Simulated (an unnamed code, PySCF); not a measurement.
The cost of calculations on C3H5ClGeN2

C3H5ClGeN2 (SMILES Clc1ccn[n]1[GeH3]) has 12 atoms, and is taken here as neutral and with spin multiplicity 1. A run at the CCSD(T)/def2-SVP level (145 basis functions) finished in 98 s in the unnamed code, on 2 threads of an Intel Xeon at 2.5 GHz (Skylake/Cascade Lake).

Neighbour distances include: Ge–N 1.90 Å, C–Cl 1.73 Å, N–N 1.36 Å, C–N 1.33 to 1.36 Å. Single points, run with the unnamed code. Each one ran with 2 threads of an Intel Xeon at 2.5 GHz (Skylake/Cascade Lake).

Method   Basis                       Energy (hartree)  Correlation energy (hartree)  Wall time  Notes
MP2      def2-TZVPP (315 functions)  −2761.66819       −1.32944                      49 s       19 frozen orbitals
CCSD(T)  def2-SVP (145 functions)    −2760.82709       −1.16502                      98 s       19 frozen orbitals

No ratio is drawn from the two times, since the runs differ in settings.

Another geometry was used too. Neighbour distances include: Ge–N 2.08 to 2.09 Å, C–Cl 1.71 Å, N–N 1.37 Å, C–N 1.34 Å. The geometry need not be a minimum. Single point, run with PySCF 2.14.0 (with in-house routines). Settings: pcSseg-1 (175 functions); density fitting; continuum solvent, water; PBE0. Result: energy −2763.03909 hartree, HOMO–LUMO gap 7.10 eV, dipole 2.37 D.

Another geometry was used too. Neighbour distances include: Ge–N 1.84 Å, C–Cl 1.70 Å, N–N 1.34 Å, C–N 1.32 to 1.35 Å. Single point, computed with the unnamed code. Settings: def2-SVP (145 functions); no search from other starts. r²SCAN-D4 took 6.6 s on 2 threads of an Intel Xeon at 2.5 GHz (Skylake/Cascade Lake). Result: energy −2763.27436 hartree, HOMO–LUMO gap 5.57 eV.

The CCSD(T)/def2-SVP run was launched with:
    dft run input.yaml --threads 2 --pin off --max-ram 5220MiB --events-out events.jsonl --progress --plain --runs-dir runs

Each time is the wall time of a single run on a shared host, where other jobs can slow it. The unnamed code was a development build of December 2026, and later builds may differ in speed. Unless noted, its times include a search for a lower state from other starts. Results belong to these settings; their convergence is not shown here.
